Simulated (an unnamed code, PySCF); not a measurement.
# Timings for C5H4ClNO: r²SCAN and more

C5H4ClNO (SMILES [O-][n+]1cccc(Cl)c1) has 12 atoms, and is taken here as neutral and with spin multiplicity 1. An NMR calculation at the PBE0/pcSseg-1 level (163 basis functions) finished in PySCF.

Neighbour distances include: C–Cl 1.72 Å, N–O 1.25 Å, C–N 1.36 Å, C–C 1.37 to 1.39 Å. Single points, run with the unnamed code. Each run used 4 threads of an Arm Neoverse V1.
- r²SCAN-D4 (def2-SVP, 136 functions; no search from other starts): 2.1 s; energy −782.46195 hartree
- HF (STO-3G, 48 functions): 0.20 s; energy −771.36913 hartree

No cost ratio is given, since the runs differ in settings.

Neighbour distances include: C–Cl 1.72 Å, N–O 1.25 Å, C–N 1.36 Å, C–C 1.37 to 1.39 Å. NMR calculation, computed with PySCF 2.14.0 (with in-house routines). Settings: pcSseg-1 (163 functions); density fitting; PBE0. Result: mean C shielding 48.6 ppm, mean H shielding 24.06 ppm, HOMO–LUMO gap 5.19 eV.

The r²SCAN-D4/def2-SVP run was launched with `dft run input.yaml --threads 4 --pin off --max-ram 7830MiB --events-out events.jsonl --progress --plain --runs-dir runs`.

Times are wall-clock times, each measured once on a host shared with other jobs, which makes it rough. The unnamed code was a development build of December 2026, and later builds may differ in speed. Unless noted, its times include a search for a lower state from other starts. The results hold for the settings shown, and need not be converged.
